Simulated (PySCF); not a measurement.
# Timings for C9H8: OPBE and PBE0

C9H8 (SMILES C=CC(=C)C#CC#CC) has 17 atoms, and is taken here as neutral and with spin multiplicity 1. A TDDFT calculation at the PBE0/def2-SVPD level (244 basis functions) took 63 s in PySCF, on 1 thread of an Intel Xeon Platinum 8259CL (Cascade Lake). Every run below took under five minutes.

Neighbour distances: C–C 1.21 to 1.46 Å, C–H 1.08 to 1.09 Å. TDDFT calculations with polarisability, computed with PySCF 2.14.0 (with in-house routines). Settings: density fitting. Each run used 1 thread of an Intel Xeon Platinum 8259CL (Cascade Lake).

| Method | Basis | Lowest singlet excitation (eV) | HOMO–LUMO gap (eV) | Wall time | Notes |
| --- | --- | --- | --- | --- | --- |
| OPBE | pcSseg-1 (193 functions) | 3.68 | 3.27 | 51 s | 6 singlets and 5 triplets; Tamm–Dancoff |
| PBE0 | def2-SVPD (244 functions) | 4.09 | 4.98 | 63 s | 6 singlets and 2 triplets; also fields on a grid |

No cost ratio is given, since the runs differ in settings.

Each time is the wall time of a single run on a shared host, where other jobs can slow it. Results belong to these settings; their convergence is not shown here.
